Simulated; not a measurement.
# MoPtO4 at 2 levels of theory: results, times and hardware

The system is a crystal of composition MoPtO4. A run at the r²SCAN level (6 atoms, 8×8×10 k mesh) took 39 s, on 1 thread of an Arm Neoverse V2. Every run below took under five minutes.

Cell: 6 atoms, space group Cmmm, edges of 4.743, 4.743 and 3.049 Å, angles of 90°, 90° and 91.8°, 11.42 Å³ per atom. Single points with forces and stress, computed with an electronic-structure code. Settings: an 8×8×10 k mesh; no spin polarisation. Each one ran with 1 thread of an Arm Neoverse V2.
- PBE (plane waves to 420 eV with PAW; also bands on a path, DOS, Bader charges, populations and fields on a grid): 98 s; no gap, pressure 0.0 GPa, largest force 0.001 eV/Å
- r²SCAN (plane waves to 500 eV with PAW): 39 s; no gap, pressure −5.9 GPa, largest force 0.068 eV/Å

No ratio is drawn from the two times, since the runs differ in settings.

The r²SCAN run was launched with `dft run input.yaml --threads 1 --pin off --max-ram 2560MiB --backend cpu --events-out ev --progress --plain --runs-dir out`.

Each time is the wall time of a single run on a host shared with other jobs, which makes it rough. The times of the program are those of a development build of December 2026. Results belong to these settings; their convergence is not shown here.
